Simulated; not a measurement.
# What PBE and HSE06 cost for Si15C15O

The system is a supercell of composition Si15C15O with a charge of +1 per cell. A run at the HSE06 level (31 atoms, 1×1×1 shifted k mesh) took 24 s, on 8 threads of an Arm Neoverse V2, building on an earlier run. Every run below took under a minute.

Cell: 31 atoms, edges of 7.586 Å, angles of 109.5°, 10.84 Å³ per atom. Single points with forces, computed with an electronic-structure code. Settings: a 1×1×1 shifted k mesh; spin-polarised; total moment held. Hardware for each run: 8 threads of an Arm Neoverse V2.

| Method | Basis | Gap (eV) | Largest force (eV/Å) | Net moment (μB) | Wall time | Notes |
| --- | --- | --- | --- | --- | --- | --- |
| PBE | PAW (an earlier set), 550 eV | 0.09 | 0.004 | 3.00 | 4.2 s |  |
| r²SCAN | PAW (an earlier set), 500 eV | 0.70 | 0.147 | 3.00 | 6.6 s |  |
| HSE06 | PAW (an earlier set), 420 eV | 1.42 | 0.216 | 3.00 | 24 s | started from an earlier run; also populations, field gradients and analysis of states |

No ratio to PBE is drawn for r²SCAN or HSE06, since the runs differ in settings.

The HSE06 run was launched with `dft run input.yaml --threads 8 --pin off --max-ram 19783MiB --backend cpu --events-out ev --progress --plain --runs-dir out`.

Times are wall-clock times, each measured once on a host shared with other jobs, which makes it rough. The program was a development build of December 2026, and later builds may differ in speed. With spin, its times can include a search for a lower state. Gaps lie between the cell's highest filled and lowest empty level on the k mesh. The 1×1×1 mesh is coarse, and a denser one would cost more. The results hold for the settings shown, and need not be converged.
